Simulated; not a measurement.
# CH2MgNNa at 2 levels of theory: results, times and hardware

CH2MgNNa has 6 atoms, and is taken here as neutral and with spin multiplicity 1. A run at the r²SCAN-D4/def2-SVP level (71 basis functions) finished in 2.0 s, on 1 thread of an Arm Neoverse V2. Every run below took under ten seconds.

Neighbour distances include: Na–Mg 2.72 Å, Mg–N 2.21 Å, C–N 1.16 Å, Na–H 1.68 Å. Single points, run with an electronic-structure code. Hardware for each run: 1 thread of an Arm Neoverse V2.

| Method | Basis | Energy (hartree) | Wall time | Notes |
| --- | --- | --- | --- | --- |
| r²SCAN-D4 | def2-SVP (71 functions) | −456.01975 | 2.0 s | no search from other starts |
| HF | STO-3G (30 functions) | −449.01370 | 0.12 s |  |

No ratio is drawn from the two times, since the runs differ in settings.

The r²SCAN-D4/def2-SVP run was launched with `dft run input.yaml --threads 1 --pin off --max-ram 2610MiB --events-out events.jsonl --progress --plain --runs-dir runs`.

Times are wall-clock times, each measured once on a shared host, where other jobs can slow it. The program was a development build of December 2026, and later builds may differ in speed. Unless noted, its times include a search for a lower state from other starts. Results belong to these settings; their convergence is not shown here.
